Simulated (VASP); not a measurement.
# Timings for Mo15CrS32: PBEsol and r²SCAN

The system is a slab of composition Mo15CrS32. A run at the r²SCAN level (48 atoms, 1×1×1 k mesh) needed 23 min in VASP, on one NVIDIA H100 GPU and 4 MPI ranks on an AMD EPYC 7R13 (Zen 3).

Cell: 48 atoms, edges of 12.562, 12.562 and 18.000 Å, angles of 90°, 90° and 120°. Single points with forces, stress and populations, run with VASP 6.6.1. Settings: a 1×1×1 k mesh; spin-polarised. Hardware for each run: one NVIDIA H100 GPU and 4 MPI ranks on an AMD EPYC 7R13 (Zen 3).

| Method | Basis | Gap (eV) | Largest force (eV/Å) | Wall time |
| --- | --- | --- | --- | --- |
| PBEsol | PAW (Cr_pv, Mo_sv, S), 400 eV | 1.74 | 0.007 | 9.2 min |
| r²SCAN | PAW (Cr_pv, Mo_sv, S), 440 eV | 1.81 | 0.175 | 23 min |

No ratio is drawn from the two times, since the runs differ in settings. The time of r²SCAN includes a first step with PBE, which took 13 min. A busy host probably lengthened the run of PBEsol.

Each step of the r²SCAN run was launched with `mpirun -np 4 vasp_gam > vasp.out`.

Times are wall-clock times, each measured once on a host shared with other jobs, which makes it rough. Other jobs may have used the GPU too. Gaps lie between the cell's highest filled and lowest empty level on the k mesh. Some runs may not have reached the lowest state. Results belong to these settings; their convergence is not shown here.
